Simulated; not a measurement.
The cost of calculations on Na2Li3

Na2Li3 has 5 atoms, and is taken here as neutral and with spin multiplicity 2. A run at the PBE0/def2-TZVP level (106 basis functions) finished in 19 s, on 4 threads of an Arm Neoverse V2. Every run below took under a minute.

Neighbour distances: Na–Li 3.38 to 3.40 Å, Li–Li 2.76 to 2.77 Å. Single points, computed with an electronic-structure code. Settings: def2-TZVP (106 functions); unrestricted. Hardware for each run: 4 threads of an Arm Neoverse V2.

Method  Energy (hartree)  Wall time  Notes
PBE     −346.82457        3.1 s      no search from other starts; started from an earlier run
r²SCAN  −347.03940        7.5 s      no search from other starts; started from an earlier run
PBE0    −346.86349        19 s

No ratio to PBE is drawn for r²SCAN or PBE0, because of different settings or a start from an earlier run. ⟨S²⟩ of the unrestricted determinant reaches 1.25, against 0.75 for a pure spin state.

The PBE0 run was launched with:
    dft run in.yaml --threads 4 --pin off --events-out ev --progress --plain --max-ram 3916MiB

Each time is the wall time of a single run on a shared host, where other jobs can slow it. The program was a development build of December 2026, and later builds may differ in speed. Unless noted, its times include a search for a lower state from other starts. The results hold for the settings shown, and need not be converged.
